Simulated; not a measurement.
# What r²SCAN and CCSD(T) cost for C5H10O3

C5H10O3 (SMILES COC(C)CC(=O)O) has 18 atoms, and is taken here as neutral and with spin multiplicity 1. A run at the CCSD(T)/def2-SVP level (162 basis functions) took 87 s, on 4 threads of an Arm Neoverse V1.

Neighbour distances: C–O 1.21 to 1.41 Å, C–C 1.51 to 1.55 Å, O–H 0.97 Å, C–H 1.10 to 1.11 Å. Single points, run with an electronic-structure code. Each run used 4 threads of an Arm Neoverse V1.

| Method | Basis | Energy (hartree) | Correlation energy (hartree) | Wall time | Notes |
| --- | --- | --- | --- | --- | --- |
| MP2 | def2-TZVPP (388 functions) | −421.48297 | −1.55306 | 16 s | 8 frozen orbitals |
| CCSD(T) | def2-SVP (162 functions) | −420.79370 | −1.35153 | 87 s | 8 frozen orbitals |

No ratio is drawn from the two times, since the runs differ in settings.

Another geometry was used too. Neighbour distances: C–O 1.20 to 1.42 Å, C–C 1.50 to 1.53 Å, O–H 0.97 Å, C–H 1.09 to 1.10 Å. Single point, run with an electronic-structure code. Settings: def2-SVP (162 functions); no search from other starts. r²SCAN-D4 took 2.6 s on 4 threads of an Arm Neoverse V1. Result: energy −421.68760 hartree.

The CCSD(T)/def2-SVP run was launched with `dft run input.yaml --threads 4 --pin off --max-ram 7830MiB --events-out events.jsonl --progress --plain --runs-dir runs`.

Each time is the wall time of a single run on a shared host, where other jobs can slow it. The program was a development build of December 2026, and later builds may differ in speed. Unless noted, its times include a search for a lower state from other starts. The results hold for the settings shown, and need not be converged.
